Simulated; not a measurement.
# The cost of calculations on Ge3S4

Ge3S4 has 7 atoms, and is taken here as neutral and with spin multiplicity 1. A run at the CCSD(T)/def2-SVP level (168 basis functions) finished in 19 s, on 4 threads of an AMD EPYC 9R45 (Zen 5), building on an earlier run. Every run below took under a minute.

Neighbour distances: Ge–S 2.24 to 2.31 Å. Single points, computed with an electronic-structure code. Settings: no search from other starts. Each run used 4 threads of an AMD EPYC 9R45 (Zen 5).

| Method | Basis | Energy (hartree) | Correlation energy (hartree) | HOMO–LUMO gap (eV) | Wall time | Notes |
| --- | --- | --- | --- | --- | --- | --- |
| PBE-D4 | def2-TZVP (292 functions) | −7822.49032 | – | 2.74 | 2.3 s | started from an earlier run; also forces |
| B97M-V | def2-TZVP (292 functions) | −7822.49580 | – | 3.10 | 6.5 s | started from an earlier run |
| r²SCAN-D4 | def2-TZVP (292 functions) | −7823.94679 | – | 3.00 | 4.2 s | started from an earlier run |
| HF | 6-31G (133 functions) | −7815.19470 | – | 9.01 | 1.0 s |  |
| PBE0-D4 | def2-TZVP (292 functions) | −7822.75612 | – | 4.37 | 7.0 s | started from an earlier run |
| r²SCAN0-D4 | def2-TZVP (292 functions) | −7823.86368 | – | 4.52 | 7.5 s | started from an earlier run |
| ωB97X-V | def2-TZVP (292 functions) | −7823.23729 | – | 8.34 | 9.5 s | started from an earlier run |
| MP2 | def2-TZVP (292 functions) | −7817.86090 | −1.36333 | – | 6.0 s | 47 frozen orbitals; started from an earlier run |
| RPA@PBE | def2-TZVP (292 functions) | −7818.48710 | −2.13093 | – | 4.5 s | 47 frozen orbitals; started from an earlier run |
| CCSD(T) | def2-SVP (168 functions) | −7816.35054 | −1.20496 | – | 19 s | 47 frozen orbitals; started from an earlier run |

No ratio to PBE-D4/def2-TZVP is drawn for the higher levels, since the runs differ in settings.

The CCSD(T)/def2-SVP run was launched with `dft run in.yaml --threads 4 --pin off --events-out ev --progress --plain --max-ram 4787MiB`.

Each time is the wall time of a single run on a shared host, where other jobs can slow it. The times of the program are those of a development build of December 2026. The results hold for the settings shown, and need not be converged.
